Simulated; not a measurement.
# Timings for Bi3SbO3: PBE and r²SCAN

The system is a crystal of composition Bi3SbO3. A run at the r²SCAN level (14 atoms, 6×6×6 k mesh) finished in 55 s, on 1 thread of an AMD EPYC 9R45 (Zen 5).

Cell: 14 atoms, space group R3c, edges of 6.857 Å, angles of 99.1°, 22.05 Å³ per atom. Single points with forces and stress, computed with an electronic-structure code. Settings: no spin polarisation. Hardware for each run: 1 thread of an AMD EPYC 9R45 (Zen 5).

| Method | Basis | k mesh | Gap (eV) | Pressure (GPa) | Largest force (eV/Å) | Wall time |
| --- | --- | --- | --- | --- | --- | --- |
| PBE | PAW, 420 eV | 3×3×3 | none | 0.1 | 0.309 | 5.3 s |
| r²SCAN | PAW, 500 eV | 6×6×6 | none | −2.7 | 0.755 | 55 s |

No ratio is drawn from the two times, since the runs differ in settings.

The r²SCAN run was launched with `dft run input.yaml --threads 1 --pin off --max-ram 2560MiB --backend cpu --events-out ev --progress --plain --runs-dir out`.

Each time is the wall time of a single run on a host shared with other jobs, which makes it rough. The times of the program are those of a development build of December 2026. Results belong to these settings; their convergence is not shown here.
